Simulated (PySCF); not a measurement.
# Timings for C6H14O: B97-D and PBE0

C6H14O (SMILES CCCCOCC) has 21 atoms, and is taken here as neutral and with spin multiplicity 1. An NMR calculation at the PBE0/pcseg-1 level (168 basis functions) finished in 19 s in PySCF, on 1 thread of an Arm Neoverse V2. Every run below took under a minute.

Neighbour distances: C–O 1.41 Å, C–C 1.52 to 1.53 Å, C–H 1.09 to 1.10 Å. NMR calculations, run with PySCF 2.14.0 (with in-house routines). Settings: density fitting. Each run used 1 thread of an Arm Neoverse V2.

| Method | Basis | Mean C shielding (ppm) | Mean H shielding (ppm) | HOMO–LUMO gap (eV) | Wall time |
| --- | --- | --- | --- | --- | --- |
| B97-D | pcSseg-1 (189 functions) | 139.2 | 29.84 | 6.64 | 34 s |
| PBE0 | pcseg-1 (168 functions) | 154.2 | 29.92 | 8.89 | 19 s |

No cost ratio is given, since the runs differ in settings.

Each time is the wall time of a single run on a host shared with other jobs, which makes it rough. Results belong to these settings; their convergence is not shown here.
